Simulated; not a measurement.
# What PBE and CCSD(T) cost for Pb3S3

Pb3S3 has 6 atoms, and is taken here as neutral and with spin multiplicity 1. A run at the CCSD(T)/def2-SVP level (132 basis functions) needed 35 s, on 4 threads of an Arm Neoverse V1, building on an earlier run. Every run below took under a minute.

Neighbour distances: Pb–S 2.51 to 2.84 Å. Single points, computed with an electronic-structure code. Settings: no search from other starts; core potential; started from an earlier run. Hardware for each run: 4 threads of an Arm Neoverse V1.
- PBE-D4 (def2-TZVP, 261 functions; also forces): 6.5 s; energy −1773.11072 hartree, HOMO–LUMO gap 2.12 eV, dipole 3.54 D
- r²SCAN-D4 (def2-TZVP, 261 functions): 15 s; energy −1773.69440 hartree, HOMO–LUMO gap 2.39 eV
- HF (def2-TZVP, 261 functions): 9.0 s; energy −1768.35540 hartree, HOMO–LUMO gap 7.75 eV
- CAM-B3LYP-D4 (def2-TZVP, 261 functions): 14 s; energy −1773.42006 hartree, HOMO–LUMO gap 5.40 eV
- PBE0-D4 (def2-TZVP, 261 functions): 13 s; energy −1773.09113 hartree, HOMO–LUMO gap 3.54 eV
- CCSD(T) (def2-SVP, 132 functions; 27 frozen orbitals): 35 s; energy −1768.66148 hartree, correlation energy −0.73176 hartree

No ratio to PBE-D4/def2-TZVP is drawn for the higher levels, since the runs differ in settings.

The CCSD(T)/def2-SVP run was launched with `dft run in.yaml --threads 4 --pin off --events-out ev --progress --plain --max-ram 4787MiB`.

Each time is the wall time of a single run on a shared host, where other jobs can slow it. The times of the program are those of a development build of December 2026. The results hold for the settings shown, and need not be converged.
